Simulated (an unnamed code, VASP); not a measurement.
# NaGaI4: results and run times by method

The system is a crystal of composition NaGaI4. A relaxation of cell and atoms at the r²SCAN+rVV10 level (6 atoms, 4×4×4 k mesh) took 3.7 min in the unnamed code, on 2 threads of an Arm Neoverse V2.

Starting cell: 6 atoms, space group I4, edges of 7.007 Å, angles of 115.2°, 115.2° and 98.5°, 42.97 Å³ per atom. Relaxation of cell and atoms, computed with the unnamed code. Further output: fields on a grid. Settings: plane waves to 500 eV with PAW; a 4×4×4 k mesh; no spin polarisation. r²SCAN+rVV10 took 3.7 min on 2 threads of an Arm Neoverse V2. Result: relaxed volume 40.94 Å³/atom, gap 1.07 eV.

The cell is the same as at the start above. Single point with forces and stress, computed with VASP 6.6.1. Settings: plane waves to 500 eV with PAW (Ga_d, I, Na_pv); a 4×4×4 k mesh; no spin polarisation; PBEsol. Result: gap 0.93 eV, pressure 0.0 GPa.

The r²SCAN+rVV10 run was launched with `dft run input.yaml --threads 2 --pin off --max-ram 2211MiB --backend cpu --events-out ev --progress --plain --runs-dir out`.

Each time is the wall time of a single run on a shared host, where other jobs can slow it. The unnamed code was a development build of December 2026, and later builds may differ in speed. Gaps are read on the k mesh, which can miss the band edges. The results hold for the settings shown, and need not be converged.
